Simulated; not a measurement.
# The cost of calculations on AlH3S2

AlH3S2 has 6 atoms, and is taken here as neutral and with spin multiplicity 1. A run at the CCSD(T)/def2-TZVPP level (168 basis functions) finished in 14 s, on 2 threads of an Arm Neoverse V2. Every run below took under a minute.

Neighbour distances: Al–S 2.03 to 2.54 Å, S–H 1.35 Å, Al–H 1.58 Å. The geometry need not be a minimum. Single points, run with an electronic-structure code. Each run used 2 threads of an Arm Neoverse V2.

| Method | Basis | Energy (hartree) | Correlation energy (hartree) | HOMO–LUMO gap (eV) | Wall time | Notes |
| --- | --- | --- | --- | --- | --- | --- |
| LDA | def2-TZVPP (168 functions) | −1036.85942 | – | – | 0.85 s |  |
| PBE-D4 | def2-TZVPP (168 functions) | −1040.19879 | – | – | 1.4 s |  |
| B97M-V | def2-TZVPP (168 functions) | −1040.41873 | – | – | 6.5 s |  |
| r²SCAN-D4 | def2-TZVPP (168 functions) | −1040.59564 | – | – | 3.3 s |  |
| HF | STO-3G (30 functions) | −1027.04733 | – | – | 0.10 s |  |
| B3LYP-D4 | def2-TZVPP (168 functions) | −1040.74496 | – | – | 2.1 s |  |
| PBE0-D4 | def2-TZVPP (168 functions) | −1040.28534 | – | 4.98 | 1.9 s |  |
| ωB97M-V | def2-TZVPP (168 functions) | −1040.60825 | – | – | 6.5 s |  |
| PBE-QIDH | def2-TZVPP (168 functions) | −1040.02048 | – | – | 3.4 s | 15 frozen orbitals |
| MP2 | def2-QZVPP (300 functions) | −1039.29125 | −0.47642 | – | 7.5 s | 15 frozen orbitals |
| RPA@PBE | def2-TZVPP (168 functions) | −1039.51989 | −0.77801 | – | 4.1 s | 15 frozen orbitals |
| CCSD(T) | def2-TZVPP (168 functions) | −1039.29071 | −0.50542 | – | 14 s | 15 frozen orbitals |

On like hardware and at like settings, PBE-QIDH/def2-TZVPP took about 2.5 times as long as PBE-D4/def2-TZVPP, RPA@PBE/def2-TZVPP about 3.0 times and CCSD(T)/def2-TZVPP about 10 times. No ratio to PBE-D4/def2-TZVPP is drawn for MP2/def2-QZVPP, since the runs differ in settings.

The CCSD(T)/def2-TZVPP run was launched with `dft run in.yaml --threads 2 --pin off --events-out ev --progress --plain --max-ram 4352MiB`.

Times are wall-clock times, each measured once on a host shared with other jobs, which makes it rough. The times of the program are those of a development build of December 2026. Unless noted, its times include a search for a lower state from other starts. The results hold for the settings shown, and need not be converged.
